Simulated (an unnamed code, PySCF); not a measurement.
# Timings for C4H14Si2: r²SCAN and more

C4H14Si2 (SMILES CC(C)(C)[SiH2][SiH3]) has 20 atoms, and is taken here as neutral and with spin multiplicity 1.

Neighbour distances include: Si–Si 2.31 Å, Si–C 1.92 Å, C–C 1.53 Å, Si–H 1.46 to 1.47 Å. Single points, computed with the unnamed code. Each run used 4 threads of an Arm Neoverse V1.

| Method | Basis | Energy (hartree) | Wall time | Notes |
| --- | --- | --- | --- | --- |
| r²SCAN-D4 | def2-SVP (162 functions) | −739.37578 | 3.3 s | no search from other starts |
| HF | STO-3G (52 functions) | −729.02394 | 0.24 s |  |

No cost ratio is given, since the runs differ in settings.

Neighbour distances include: Si–Si 2.31 Å, Si–C 1.92 Å, C–C 1.53 Å, Si–H 1.46 to 1.47 Å. NMR calculation, run with PySCF 2.14.0 (with in-house routines). Settings: IGLO-II (242 functions); density fitting; X3LYP. Result: mean C shielding 154.7 ppm, mean H shielding 30.16 ppm, HOMO–LUMO gap 7.65 eV.

The r²SCAN-D4/def2-SVP run was launched with `dft run input.yaml --threads 4 --pin off --max-ram 7830MiB --events-out events.jsonl --progress --plain --runs-dir runs`.

Times are wall-clock times, each measured once on a host shared with other jobs, which makes it rough. The unnamed code was a development build of December 2026, and later builds may differ in speed. Unless noted, its times include a search for a lower state from other starts. Results belong to these settings; their convergence is not shown here.
